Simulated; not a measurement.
# The cost of calculations on Si47C47Te

The system is a supercell of composition Si47C47Te. A run at the HSE06 level (95 atoms, 1×1×1 shifted k mesh) took 76 s, on 8 threads of an Intel Xeon 6975P-C (Granite Rapids), building on an earlier run.

Cell: 95 atoms, edges of 10.718, 10.718 and 10.129 Å, angles of 90°, 90° and 120°, 10.61 Å³ per atom. Single points with forces, run with an electronic-structure code. Settings: no spin polarisation. Hardware for each run: 8 threads of an Intel Xeon 6975P-C (Granite Rapids).
- PBE (plane waves to 420 eV with PAW (an earlier set); 2×2×2 shifted mesh; started from an earlier run; also populations and analysis of states): 20 s; gap 0.82 eV, largest force 0.202 eV/Å
- r²SCAN (plane waves to 500 eV with PAW (an earlier set); 1×1×1 shifted mesh): 7.8 s; gap 1.05 eV, largest force 0.183 eV/Å
- HSE06 (plane waves to 420 eV with PAW (an earlier set); 1×1×1 shifted mesh; started from an earlier run; also populations and analysis of states): 76 s; gap 1.51 eV, largest force 0.149 eV/Å

No ratio to PBE is drawn for r²SCAN or HSE06, since the runs differ in settings.

The HSE06 run was launched with `dft run input.yaml --threads 8 --pin off --max-ram 18841MiB --backend cpu --events-out ev --progress --plain --runs-dir out`.

Each time is the wall time of a single run on a shared host, where other jobs can slow it. The times of the program are those of a development build of December 2026. Gaps lie between the cell's highest filled and lowest empty level on the k mesh. Results belong to these settings; their convergence is not shown here.
